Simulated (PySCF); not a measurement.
AuHF at 7 levels of theory: results, times and hardware

AuHF has 3 atoms, and is taken here with a charge of +1 and with spin multiplicity 1. A run at the B3LYP-D3(BJ)/def2-TZVP level (77 basis functions) needed 1.6 s in PySCF, on 1 thread of an Arm Neoverse N1.

Neighbour distances: Au–F 2.27 Å, F–H 0.94 Å. Single points, run with PySCF 2.14.0 (with in-house routines). Settings: def2-TZVP (77 functions); density fitting; core potential. Each run used 1 thread of an Arm Neoverse N1.

Method         Energy (hartree)  HOMO–LUMO gap (eV)  Wall time
OPBE           −236.13417        2.62                2.8 s
PBE-D3(BJ)     −235.82274        2.25                2.9 s
r²SCAN-D3(BJ)  −235.89134        2.74                4.1 s
HF             −234.58762        13.09               0.52 s
B3LYP-D3(BJ)   −235.93728        4.38                1.6 s
B97-2          −236.01925        4.77                1.5 s
HSE06          −235.79245        4.25                3.6 s

No ratio to PBE-D3(BJ) is drawn for the higher levels, because of different settings or a very short run.

Times are wall-clock times, each measured once on a host shared with other jobs, which makes it rough. The results hold for the settings shown, and need not be converged.
